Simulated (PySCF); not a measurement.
# Timings for C2H3MgN: M06-L, HSE06 and more

C2H3MgN has 7 atoms, and is taken here with a charge of +2 and with spin multiplicity 1. A run at the HSE06/def2-TZVP level (143 basis functions) took 6.6 s in PySCF, on 1 thread of an Arm Neoverse V1. Every run below took under a minute.

Neighbour distances: Mg–N 1.95 Å, C–N 1.16 Å, C–C 1.43 Å, C–H 1.10 to 1.11 Å. Single points, computed with PySCF 2.14.0 (with in-house routines). Settings: def2-TZVP (143 functions); density fitting. Each one ran with 1 thread of an Arm Neoverse V1.
- M06-L: 11 s; energy −332.21774 hartree, HOMO–LUMO gap 4.34 eV
- HF: 0.84 s; energy −330.97756 hartree, HOMO–LUMO gap 11.71 eV
- HSE06: 6.6 s; energy −331.97661 hartree, HOMO–LUMO gap 5.16 eV
- PBE0-D3(BJ): 2.5 s; energy −331.95449 hartree, HOMO–LUMO gap 5.92 eV
- TPSSh-D3(BJ): 7.1 s; energy −332.24637 hartree, HOMO–LUMO gap 4.81 eV

On like hardware and at like settings, TPSSh-D3(BJ) took about 0.65 times as long as M06-L. A ratio under one can come from fewer iterations or a quieter host. No ratio to M06-L is drawn for HSE06 or PBE0-D3(BJ), since the runs differ in settings.

Times are wall-clock times, each measured once on a shared host, where other jobs can slow it. The results hold for the settings shown, and need not be converged.
